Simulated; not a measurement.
# C9H21NO at 3 levels of theory: results, times and hardware

C9H21NO has 32 atoms, and is taken here with a charge of +1 and with spin multiplicity 2. A run at the PBE0-D4/def2-TZVP level (467 basis functions) needed 45 s, on 4 threads of an Arm Neoverse V2. Every run below took under a minute.

Neighbour distances: C–N 1.48 to 1.52 Å, C–C 1.51 to 1.53 Å, O–H 0.96 to 1.05 Å, C–H 1.10 to 1.12 Å. No bond of normal length joins C9H19N and H2O, which come within 1.69 Å. Single points, run with an electronic-structure code. Settings: def2-TZVP (467 functions); unrestricted; no search from other starts. Hardware for each run: 4 threads of an Arm Neoverse V2.

| Method | Energy (hartree) | Wall time | Notes |
| --- | --- | --- | --- |
| PBE-D4 | −484.81461 | 23 s | started from an earlier run |
| BHLYP-D4 | −485.15827 | 44 s | started from an earlier run |
| PBE0-D4 | −484.87938 | 45 s |  |

No ratio to PBE-D4 is drawn for BHLYP-D4 or PBE0-D4, because of different settings or a start from an earlier run.

The PBE0-D4 run was launched with `dft run in.yaml --threads 4 --pin off --events-out ev --progress --plain --max-ram 6963MiB`.

Times are wall-clock times, each measured once on a shared host, where other jobs can slow it. The times of the program are those of a development build of December 2026. Results belong to these settings; their convergence is not shown here.
